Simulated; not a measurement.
# Timings for AlBSiNH5: PBE, CCSD(T) and more

AlBSiNH5 has 9 atoms, and is taken here as neutral and with spin multiplicity 1. A run at the CCSD(T)/def2-TZVPP level (216 basis functions) finished in 77 s, on 2 threads of an Arm Neoverse V1. Every run below took under five minutes.

Neighbour distances include: Al–Si 2.55 Å, Si–N 1.66 Å, Al–N 1.87 Å, B–Si 1.98 Å. Single points, run with an electronic-structure code. Settings: def2-TZVPP (216 functions). Each one ran with 2 threads of an Arm Neoverse V1.

| Method | Energy (hartree) | Correlation energy (hartree) | HOMO–LUMO gap (eV) | Wall time | Notes |
| --- | --- | --- | --- | --- | --- |
| PBE-D4 | −614.16333 | – | – | 2.9 s |  |
| r²SCAN-D4 | −614.45299 | – | – | 7.0 s |  |
| B3LYP-D4 | −614.61859 | – | – | 4.0 s |  |
| PBE0-D4 | −614.21786 | – | 3.95 | 4.3 s |  |
| ωB97M-V | −614.47364 | – | – | 14 s |  |
| CCSD(T) | −613.48897 | −0.58414 | – | 77 s | 12 frozen orbitals |

With matching settings and hardware, r²SCAN-D4 took about 2.4 times as long as PBE-D4, ωB97M-V about 4.6 times and CCSD(T) about 26 times.

The CCSD(T) run was launched with `dft run in.yaml --threads 2 --pin off --events-out ev --progress --plain --max-ram 4352MiB`.

Times are wall-clock times, each measured once on a shared host, where other jobs can slow it. The program was a development build of December 2026, and later builds may differ in speed. Unless noted, its times include a search for a lower state from other starts. The results hold for the settings shown, and need not be converged.
